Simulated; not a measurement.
# Li3Sn2 at 11 levels of theory: results, times and hardware

Li3Sn2 has 5 atoms, and is taken here as neutral and with spin multiplicity 4, which need not be its ground state. A run at the CCSD(T)/def2-TZVP level (142 basis functions) finished in 4.0 min, on 2 threads of an Arm Neoverse V2, building on an earlier run. Every run below took under five minutes.

Neighbour distances: Sn–Sn 3.11 Å, Li–Sn 2.65 to 2.79 Å, Li–Li 3.00 Å. Single points, computed with an electronic-structure code. Settings: unrestricted; no search from other starts. Each run used 2 threads of an Arm Neoverse V2.

| Method | Basis | Energy (hartree) | Correlation energy (hartree) | Wall time | Notes |
| --- | --- | --- | --- | --- | --- |
| BLYP-D4 | def2-TZVP (142 functions) | −451.09543 | – | 5.5 s | core potential; started from an earlier run |
| PBE-D4 | def2-TZVP (142 functions) | −451.13717 | – | 4.5 s | core potential; started from an earlier run |
| B97M-V | def2-TZVP (142 functions) | −451.25212 | – | 21 s | core potential; started from an earlier run |
| r²SCAN-D4 | def2-TZVP (142 functions) | −451.35345 | – | 11 s | core potential; started from an earlier run |
| HF | STO-3G (69 functions) | −11948.68917 | – | 2.8 s |  |
| B3LYP-D4 | def2-TZVP (142 functions) | −451.36940 | – | 6.5 s | core potential; started from an earlier run |
| PBE0-D4 | def2-TZVP (142 functions) | −451.16297 | – | 7.0 s | core potential; started from an earlier run |
| r²SCANh-D4 | def2-TZVP (142 functions) | −451.33038 | – | 13 s | core potential; started from an earlier run |
| B2PLYP | def2-TZVP (142 functions) | −450.75567 | – | 10 s | 8 frozen orbitals; core potential; started from an earlier run |
| RPA@PBE | def2-TZVP (142 functions) | −450.13778 | −1.07729 | 9.5 s | 8 frozen orbitals; core potential; started from an earlier run |
| CCSD(T) | def2-TZVP (142 functions) | −449.84655 | −0.74278 | 4.0 min | 8 frozen orbitals; core potential; started from an earlier run |

No ratio to PBE-D4/def2-TZVP is drawn for the higher levels, because of different settings or a start from an earlier run. ⟨S²⟩ of the unrestricted determinant reaches 4.23, against 3.75 for a pure spin state. The T1 diagnostic reaches 0.046, so coupled cluster is less dependable here than usual.

The CCSD(T)/def2-TZVP run was launched with `dft run in.yaml --threads 2 --pin off --events-out ev --progress --plain --max-ram 4352MiB`.

Times are wall-clock times, each measured once on a host shared with other jobs, which makes it rough. The times of the program are those of a development build of December 2026. Results belong to these settings; their convergence is not shown here.
